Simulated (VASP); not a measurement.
# What PBE and r²SCAN cost for MgSb

The system is a crystal of composition MgSb. A run at the r²SCAN level (2 atoms, 14×14×14 k mesh) finished in 99 s in VASP, with 1 MPI rank on an Intel Xeon Platinum 8375C (Ice Lake).

Cell: 2 atoms, space group Pm-3m, edges of 3.655 Å, angles of 90°, 24.42 Å³ per atom. Single points, run with VASP 6.6.1. Settings: no spin polarisation.
- PBE (plane waves to 600 eV with PAW (Mg, Sb); 12×12×12 mesh): 19 s with 1 MPI rank on an Intel Xeon Platinum 8488C (Sapphire Rapids); no gap, pressure 0.0 GPa
- PBEsol (plane waves to 520 eV with PAW (Mg, Sb); 14×14×14 mesh): 56 s with 1 MPI rank on an AMD EPYC 7R43 (Zen 3); no gap, pressure −1.7 GPa
- r²SCAN (plane waves to 520 eV with PAW (Mg, Sb); 14×14×14 mesh; also fields on a grid): 99 s with 1 MPI rank on an Intel Xeon Platinum 8375C (Ice Lake); no gap, pressure −0.9 GPa

No ratio to PBE is drawn for r²SCAN, since the runs differ in hardware and settings. The time of r²SCAN includes a first step with PBE, which took 18 s.

Each step of the r²SCAN run was launched with `mpirun -np 1 vasp_std > vasp.out`.

Each time is the wall time of a single run on a host shared with other jobs, which makes it rough. Results belong to these settings; their convergence is not shown here.
